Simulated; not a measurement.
What PBE and HSE06 cost for TlAs

The system is a crystal of composition TlAs. A run at the HSE06 level (4 atoms, 6×6×4 k mesh) finished in 4.5 min, on 2 threads of an Arm Neoverse V2. Every run below took under five minutes.

Cell: 4 atoms, space group P6_3mc, edges of 4.428, 4.428 and 7.257 Å, angles of 90°, 90° and 120°, 30.81 Å³ per atom. Single points with forces and stress, run with an electronic-structure code. Settings: a 6×6×4 k mesh; no spin polarisation. Each run used 2 threads of an Arm Neoverse V2.

Method  Basis        Gap (eV)  Pressure (GPa)  Largest force (eV/Å)  Wall time  Notes
LDA     PAW, 420 eV  none      −2.2            0.055                 4.6 s      also bands on a path
PBE     PAW, 420 eV  none      1.9             0.027                 4.3 s      also bands on a path
r²SCAN  PAW, 500 eV  none      0.0             0.000                 8.6 s      also bands on a path
HSE06   PAW, 420 eV  none      −0.4            0.010                 4.5 min    also bands on a path
PBE0    PAW, 420 eV  none      −0.6            0.011                 2.2 min

With matching settings and hardware, HSE06 took about 58 times as long as LDA. No ratio to LDA is drawn for r²SCAN or PBE0, since the runs differ in settings.

The starting cell is the same as above. Relaxation of cell and atoms, run with an electronic-structure code. Further output: fields on a grid. Settings: plane waves to 420 eV with PAW; a 6×6×2 k mesh; no spin polarisation. HSE06 took 3.2 min on 2 threads of an Arm Neoverse V2. Result: relaxed volume 30.52 Å³/atom, no gap.

Starting cell: 4 atoms, space group P6_3mc, edges of 4.506, 4.506 and 7.328 Å, angles of 90°, 90° and 120°, 32.22 Å³ per atom. Relaxations of cell and atoms, run with an electronic-structure code. Settings: a 6×6×4 k mesh; no spin polarisation. Each one ran with 2 threads of an Arm Neoverse V2.

Method  Basis        Relaxed volume (Å³/atom)  Gap (eV)  Wall time  Notes
PBEsol  PAW, 420 eV  30.35                     none      18 s       also fields on a grid
r²SCAN  PAW, 500 eV  30.81                     0.06      33 s

No cost ratio is given, since the runs differ in settings.

The HSE06 (single point) run was launched with:
    dft run input.yaml --threads 2 --pin off --max-ram 2211MiB --backend cpu --events-out ev --progress --plain --runs-dir out

Times are wall-clock times, each measured once on a shared host, where other jobs can slow it. The program was a development build of December 2026, and later builds may differ in speed. Gaps are read on the k mesh, which can miss the band edges. The results hold for the settings shown, and need not be converged.
